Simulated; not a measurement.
# C5H8O: results and run times by method

C5H8O (SMILES CC1CC1C=O) has 14 atoms, and is taken here as neutral and with spin multiplicity 1. A run at the CCSD(T)/def2-SVP level (124 basis functions) finished in 39 s, on 2 threads of an Intel Xeon at 2.5 GHz (Skylake/Cascade Lake). Every run below took under a minute.

Neighbour distances: C–O 1.22 Å, C–C 1.48 to 1.55 Å, C–H 1.10 to 1.13 Å. Single points, run with an electronic-structure code. Hardware for each run: 2 threads of an Intel Xeon at 2.5 GHz (Skylake/Cascade Lake).

| Method | Basis | Energy (hartree) | Correlation energy (hartree) | Wall time | Notes |
| --- | --- | --- | --- | --- | --- |
| MP2 | def2-TZVPP (298 functions) | −269.98788 | −1.06781 | 25 s | 6 frozen orbitals |
| CCSD(T) | def2-SVP (124 functions) | −269.57657 | −0.95589 | 39 s | 6 frozen orbitals |

No ratio is drawn from the two times, since the runs differ in settings.

Another geometry was used too. Neighbour distances: C–O 1.20 Å, C–C 1.46 to 1.52 Å, C–H 1.08 to 1.11 Å. Single point, run with an electronic-structure code. Settings: def2-SVP (124 functions); no search from other starts. r²SCAN-D4 took 4.8 s on 2 threads of an Intel Xeon at 2.5 GHz (Skylake/Cascade Lake). Result: energy −270.17777 hartree, HOMO–LUMO gap 4.57 eV.

The CCSD(T)/def2-SVP run was launched with `dft run input.yaml --threads 2 --pin off --max-ram 5220MiB --events-out events.jsonl --progress --plain --runs-dir runs`.

Each time is the wall time of a single run on a shared host, where other jobs can slow it. The program was a development build of December 2026, and later builds may differ in speed. Unless noted, its times include a search for a lower state from other starts. The results hold for the settings shown, and need not be converged.
